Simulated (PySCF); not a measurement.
# What PBE and M06-L cost for AcPH3

AcPH3 has 5 atoms, and is taken here with a charge of +3 and with spin multiplicity 1. A run at the M06-L level (120 basis functions) took 9.8 s in PySCF, on 2 threads of an Arm Neoverse V1, building on an earlier run.

Neighbour distances: Ac–P 3.12 Å, P–H 1.42 Å. Single points with forces, computed with PySCF 2.14.0. Settings: Ac Stuttgart RSC 1997 with ECP60, P def2-SVP, H def2-SVP (120 functions); density fitting; started from an earlier run. Each one ran with 2 threads of an Arm Neoverse V1.
- PBE: 8.3 s; energy −717.26039 hartree, HOMO–LUMO gap 3.42 eV
- M06-L: 9.8 s; energy −717.53896 hartree, HOMO–LUMO gap 3.95 eV

No ratio is drawn from the two times, because of a start from an earlier run.

The M06-L run was launched with `OMP_NUM_THREADS=2 python run.py`.

Each time is the wall time of a single run on a shared host, where other jobs can slow it. The results hold for the settings shown, and need not be converged.
